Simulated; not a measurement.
# Timings for C4H2F4: LDA, CCSD(T) and more

C4H2F4 (SMILES FC(F)=CC=C(F)F) has 10 atoms, and is taken here as neutral and with spin multiplicity 1. A run at the CCSD(T)/def2-TZVPP level (276 basis functions) finished in 11 min, on 4 threads of an Arm Neoverse V2.

Neighbour distances: C–F 1.31 Å, C–C 1.32 to 1.44 Å, C–H 1.08 Å. Single points, computed with an electronic-structure code. Hardware for each run: 4 threads of an Arm Neoverse V2.

| Method | Basis | Energy (hartree) | Correlation energy (hartree) | HOMO–LUMO gap (eV) | Wall time | Notes |
| --- | --- | --- | --- | --- | --- | --- |
| LDA | def2-TZVPP (276 functions) | −549.27596 | – | 4.04 | 1.5 s |  |
| BLYP-D4 | def2-TZVPP (276 functions) | −553.12392 | – | 4.08 | 2.6 s |  |
| B97M-V | def2-TZVPP (276 functions) | −553.05026 | – | 4.63 | 10 s |  |
| r²SCAN-D4 | def2-TZVPP (276 functions) | −552.94115 | – | 4.46 | 6.0 s | also forces |
| BHLYP-D4 | def2-TZVPP (276 functions) | −552.95177 | – | 8.31 | 4.0 s |  |
| HSE06-D4 | def2-TZVPP (276 functions) | −552.60946 | – | 5.41 | 4.2 s |  |
| PBE0-D4 | def2-TZVPP (276 functions) | −552.63348 | – | 6.18 | 3.9 s |  |
| PBE-QIDH | def2-TZVPP (276 functions) | −552.54590 | – | – | 9.0 s | 8 frozen orbitals |
| MP2 | def2-QZVPP (516 functions) | −552.33195 | −1.73832 | – | 37 s | 8 frozen orbitals |
| RPA@PBE | def2-TZVPP (276 functions) | −552.90391 | −2.43218 | – | 8.5 s | 8 frozen orbitals |
| CCSD(T) | def2-TZVPP (276 functions) | −552.24970 | −1.67968 | – | 11 min | 8 frozen orbitals |

With matching settings and hardware, PBE-QIDH/def2-TZVPP took about 6.2 times as long as LDA/def2-TZVPP, RPA@PBE/def2-TZVPP about 5.8 times and CCSD(T)/def2-TZVPP about 440 times. No ratio to LDA/def2-TZVPP is drawn for r²SCAN-D4/def2-TZVPP or MP2/def2-QZVPP, since the runs differ in settings.

The CCSD(T)/def2-TZVPP run was launched with `dft run in.yaml --threads 4 --pin off --events-out ev --progress --plain --max-ram 11315MiB`.

Each time is the wall time of a single run on a shared host, where other jobs can slow it. The times of the program are those of a development build of December 2026. Unless noted, its times include a search for a lower state from other starts. The results hold for the settings shown, and need not be converged.
